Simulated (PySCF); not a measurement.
Timings for CH7NSi3: LDA, PBE0 and more

CH7NSi3 (SMILES N#C[SiH2][SiH2][SiH3]) has 12 atoms, and is taken here as neutral and with spin multiplicity 1. An NMR calculation at the PBE0/pcSseg-1 level (141 basis functions) finished in 13 s in PySCF, on 1 thread of an Arm Neoverse V1.

Neighbour distances: Si–Si 2.32 Å, Si–C 1.87 Å, C–N 1.15 Å, Si–H 1.46 to 1.47 Å. NMR calculations, run with PySCF 2.14.0 (with in-house routines). Settings: density fitting. Each run used 1 thread of an Arm Neoverse V1.

Method  Basis                     Mean C shielding (ppm)  Mean H shielding (ppm)  HOMO–LUMO gap (eV)  Wall time  Notes
LDA     pcSseg-1 (141 functions)  61.1                    27.19                   5.84                13 s
B97-2   cc-pVTZ (260 functions)   64.6                    27.98                   7.49                30 s       continuum solvent, acetone
PBE0    pcSseg-1 (141 functions)  64.5                    27.88                   7.84                13 s       also field gradients

No ratio to LDA/pcSseg-1 is drawn for B97-2/cc-pVTZ or PBE0/pcSseg-1, since the runs differ in settings.

Each time is the wall time of a single run on a host shared with other jobs, which makes it rough. Results belong to these settings; their convergence is not shown here.
